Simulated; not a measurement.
# Si27C26: results and run times by method

The system is a supercell of composition Si27C26. A run at the HSE06 level (53 atoms, 1×1×1 shifted k mesh) took 17 s, on 8 threads of an Intel Xeon 6975P-C (Granite Rapids). Every run below took under a minute.

Cell: 53 atoms, edges of 9.291 Å, angles of 60°, 10.70 Å³ per atom. Single points with forces, computed with an electronic-structure code. Settings: no spin polarisation. Each one ran with 8 threads of an Intel Xeon 6975P-C (Granite Rapids).
- PBE (plane waves to 420 eV with PAW (an earlier set); 2×2×2 shifted mesh): 3.8 s; gap 0.05 eV, largest force 0.759 eV/Å
- r²SCAN (plane waves to 500 eV with PAW (an earlier set); 1×1×1 shifted mesh): 3.0 s; gap 0.55 eV, largest force 0.126 eV/Å
- HSE06 (plane waves to 420 eV with PAW (an earlier set); 1×1×1 shifted mesh): 17 s; largest force 0.143 eV/Å

No ratio to PBE is drawn for r²SCAN or HSE06, since the runs differ in settings. At one k point in this cell, the results of HSE06 may be off.

The HSE06 run was launched with `dft run input.yaml --threads 8 --pin off --max-ram 18841MiB --backend cpu --events-out ev --progress --plain --runs-dir out`.

Times are wall-clock times, each measured once on a host shared with other jobs, which makes it rough. The times of the program are those of a development build of December 2026. Gaps lie between the cell's highest filled and lowest empty level on the k mesh. The 1×1×1 mesh is coarse, and a denser one would cost more. Results belong to these settings; their convergence is not shown here.
